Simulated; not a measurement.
# Timings for GeN2H2: HF and r²SCAN

GeN2H2 (SMILES [NH]=[Ge]=[NH]) has 5 atoms, and is taken here as neutral and with spin multiplicity 1. A run at the r²SCAN-D4/def2-SVP level (70 basis functions) finished in 0.96 s, on 2 threads of an Intel Xeon Platinum 8259CL (Cascade Lake). Every run below took under ten seconds.

Neighbour distances: Ge–N 1.68 Å, N–H 1.01 Å. Single points, run with an electronic-structure code. Each run used 2 threads of an Intel Xeon Platinum 8259CL (Cascade Lake).
- r²SCAN-D4 (def2-SVP, 70 functions; no search from other starts): 0.96 s; energy −2187.20238 hartree, HOMO–LUMO gap 2.80 eV
- HF (STO-3G, 30 functions): 0.18 s; energy −2160.23583 hartree

No ratio is drawn from the two times, since the runs differ in settings.

The r²SCAN-D4/def2-SVP run was launched with `dft run input.yaml --threads 2 --pin off --max-ram 4350MiB --events-out events.jsonl --progress --plain --runs-dir runs`.

Each time is the wall time of a single run on a host shared with other jobs, which makes it rough. The program was a development build of December 2026, and later builds may differ in speed. Unless noted, its times include a search for a lower state from other starts. The results hold for the settings shown, and need not be converged.
